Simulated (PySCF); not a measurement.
# How long does B3LYP take for C8H6O4?

C8H6O4 (SMILES CC(=O)c1cc(C=O)cc(=O)o1) has 18 atoms, and is taken here as neutral and with spin multiplicity 1. A run at the B3LYP/def2-SVP level (198 basis functions) took 14 s in PySCF, on 1 thread of an AMD EPYC 7R13 (Zen 3). Every run below took under a minute.

Neighbour distances: C–O 1.20 to 1.38 Å, C–C 1.36 to 1.50 Å, C–H 1.08 to 1.11 Å. NMR calculation, computed with PySCF 2.14.0 (with in-house routines). Settings: pcSseg-1 (234 functions); density fitting; continuum solvent, dimethylsulfoxide. mPW1PW91 took 36 s on 1 thread of an AMD EPYC 7R13 (Zen 3). Result: mean C shielding 40.7 ppm, mean H shielding 26.09 ppm, HOMO–LUMO gap 4.34 eV.

The geometry is the same as above. Single point, computed with PySCF 2.14.0 (with in-house routines). Settings: def2-SVP (198 functions); density fitting; continuum solvent, dimethylsulfoxide. B3LYP took 14 s on 1 thread of an AMD EPYC 7R13 (Zen 3). Result: energy −608.90125 hartree, HOMO–LUMO gap 3.96 eV, dipole 1.64 D.

Each time is the wall time of a single run on a shared host, where other jobs can slow it. Results belong to these settings; their convergence is not shown here.
